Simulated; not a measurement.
# What r²SCAN and CCSD(T) cost for PHSO

PHSO (SMILES OP=S) has 4 atoms, and is taken here as neutral and with spin multiplicity 1. A run at the CCSD(T)/def2-TZVPP level (129 basis functions) took 29 s, on 1 thread of an AMD EPYC (Zen 3).

Neighbour distances: P–S 1.92 Å, P–O 1.63 Å, O–H 0.97 Å. Single points, run with an electronic-structure code. Each one ran with 1 thread of an AMD EPYC (Zen 3).

| Method | Basis | Energy (hartree) | Correlation energy (hartree) | HOMO–LUMO gap (eV) | Dipole (D) | Wall time | Notes |
| --- | --- | --- | --- | --- | --- | --- | --- |
| PBE0 | def2-TZVPD (138 functions) | −815.11964 | – | 4.57 | 1.08 | 9.3 s | also forces |
| CCSD(T) | def2-TZVPP (129 functions) | −814.40825 | −0.60339 | – | – | 29 s | 11 frozen orbitals |

No cost ratio is given, since the runs differ in settings.

Another geometry was used too. Neighbour distances: P–S 1.94 Å, P–O 1.61 Å, O–H 0.96 Å. Single point, run with an electronic-structure code. Settings: def2-SVP (55 functions); no search from other starts. r²SCAN-D4 took 2.7 s on 1 thread of an AMD EPYC (Zen 3). Result: energy −815.01724 hartree.

The CCSD(T)/def2-TZVPP run was launched with `dft run input.yaml --threads 1 --pin off --max-ram 2610MiB --events-out events.jsonl --progress --plain --runs-dir runs`.

Times are wall-clock times, each measured once on a shared host, where other jobs can slow it. The program was a development build of December 2026, and later builds may differ in speed. Unless noted, its times include a search for a lower state from other starts. Results belong to these settings; their convergence is not shown here.
